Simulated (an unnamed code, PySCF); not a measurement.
# Timings for CH6BSi: r²SCAN, CCSD(T) and more

CH6BSi (SMILES BC[SiH2]) has 9 atoms, and is taken here as neutral and with spin multiplicity 2. A run at the CCSD(T)/def2-SVP level (76 basis functions) needed 7.5 s in the unnamed code, on 1 thread of an Arm Neoverse V1.

Neighbour distances include: Si–C 1.90 Å, B–C 1.54 Å, Si–H 1.49 Å, C–H 1.10 Å. Single points, computed with the unnamed code. Settings: unrestricted. Hardware for each run: 1 thread of an Arm Neoverse V1.

| Method | Basis | Energy (hartree) | Correlation energy (hartree) | Wall time | Notes |
| --- | --- | --- | --- | --- | --- |
| MP2 | def2-TZVPP (188 functions) | −355.34531 | −0.39027 | 5.4 s | 7 frozen orbitals |
| CCSD(T) | def2-SVP (76 functions) | −355.15953 | −0.37761 | 7.5 s | 7 frozen orbitals |

No cost ratio is given, since the runs differ in settings.

Another geometry was used too. Neighbour distances include: Si–C 1.90 Å, B–C 1.55 Å, Si–H 1.45 to 1.46 Å, C–H 1.09 Å. Single point, computed with PySCF 2.14.0 (with in-house routines). Settings: def2-TZVP (135 functions); unrestricted; density fitting; M06-2X. Result: energy −355.95959 hartree, dipole 1.28 D.

Another geometry was used too. Neighbour distances include: Si–C 1.90 Å, B–C 1.55 Å, Si–H 1.45 Å, C–H 1.09 Å. Single point, run with the unnamed code. Settings: def2-SVP (76 functions); unrestricted; no search from other starts. r²SCAN-D4 took 3.3 s on 1 thread of an Arm Neoverse V1. Result: energy −355.77348 hartree.

The CCSD(T)/def2-SVP run was launched with `dft run input.yaml --threads 1 --pin off --max-ram 2610MiB --events-out events.jsonl --progress --plain --runs-dir runs`.

Times are wall-clock times, each measured once on a host shared with other jobs, which makes it rough. The unnamed code was a development build of December 2026, and later builds may differ in speed. Unless noted, its times include a search for a lower state from other starts. The results hold for the settings shown, and need not be converged.
